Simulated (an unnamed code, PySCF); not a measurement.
# C4H9FO2Si at 4 levels of theory: results, times and hardware

C4H9FO2Si (SMILES CC(C)OC(=O)[SiH2]F) has 17 atoms, and is taken here as neutral and with spin multiplicity 1. A run at the CCSD(T)/def2-SVP level (161 basis functions) took 61 s in the unnamed code, on 4 threads of an Arm Neoverse V2.

Neighbour distances include: Si–F 1.63 Å, Si–C 1.91 Å, C–O 1.21 to 1.46 Å, C–C 1.52 Å. Single points, run with the unnamed code. Hardware for each run: 4 threads of an Arm Neoverse V2.
- MP2 (def2-TZVPP, 385 functions; 12 frozen orbitals): 11 s; energy −696.57507 hartree, correlation energy −1.51052 hartree
- CCSD(T) (def2-SVP, 161 functions; 12 frozen orbitals): 61 s; energy −695.77470 hartree, correlation energy −1.30157 hartree

No cost ratio is given, since the runs differ in settings.

Another geometry was used too. Neighbour distances include: Si–F 1.61 Å, Si–C 1.92 Å, C–O 1.21 to 1.44 Å, C–C 1.52 Å. NMR calculation with field gradients, computed with PySCF 2.14.0 (with in-house routines). Settings: pcSseg-1 (188 functions); density fitting. PBE0 result: mean C shielding 111.6 ppm, mean H shielding 29.09 ppm, HOMO–LUMO gap 6.87 eV.

A busy host probably lengthened the run of PBE0.

Neighbour distances include: Si–F 1.61 Å, Si–C 1.92 Å, C–O 1.21 to 1.44 Å, C–C 1.52 Å. Single point, run with the unnamed code. Settings: def2-SVP (161 functions); no search from other starts. r²SCAN-D4 took 2.0 s on 4 threads of an Arm Neoverse V2. Result: energy −697.05161 hartree.

The CCSD(T)/def2-SVP run was launched with `dft run input.yaml --threads 4 --pin off --max-ram 7830MiB --events-out events.jsonl --progress --plain --runs-dir runs`.

Times are wall-clock times, each measured once on a host shared with other jobs, which makes it rough. The unnamed code was a development build of December 2026, and later builds may differ in speed. Unless noted, its times include a search for a lower state from other starts. The results hold for the settings shown, and need not be converged.
